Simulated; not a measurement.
# What PBEsol and HSE06 cost for Mg32NSe31

The system is a supercell of composition Mg32NSe31 with a charge of −1 per cell. A run at the HSE06 level (64 atoms, 1×1×1 shifted k mesh) took 47 s, on one NVIDIA GB300 GPU and 8 threads of an Arm Neoverse V2. Every run below took under a minute.

Cell: 64 atoms, edges of 10.899 Å, angles of 90°, 20.23 Å³ per atom. Single point with forces, populations and analysis of states, computed with an electronic-structure code. Settings: plane waves to 420 eV with PAW; a 1×1×1 shifted k mesh; no spin polarisation; symmetry off. HSE06 took 47 s on one NVIDIA GB300 GPU and 8 threads of an Arm Neoverse V2. Result: gap 3.17 eV, largest force 0.064 eV/Å.

Starting cell: 64 atoms, edges of 10.899 Å, angles of 90°, 20.23 Å³ per atom. Its atoms' positions may differ from those above. Relaxation of the atoms, run with an electronic-structure code. Further output: populations. Settings: plane waves to 420 eV with PAW; a 1×1×1 shifted k mesh; no spin polarisation; symmetry off. PBEsol took 8.9 s on one NVIDIA GB300 GPU and 8 threads of an Arm Neoverse V2. Result: gap 2.24 eV.

The HSE06 run was launched with `dft run in.yaml --threads 8 --pin off --max-ram 118750MiB --runs-dir r --events-out ev --progress --plain --backend cuda --devices 0,`.

Each time is the wall time of a single run on a shared host, where other jobs can slow it. Other jobs may have used the GPU too. The times of the program are those of a development build of December 2026. Gaps lie between the cell's highest filled and lowest empty level on the k mesh. Results belong to these settings; their convergence is not shown here.
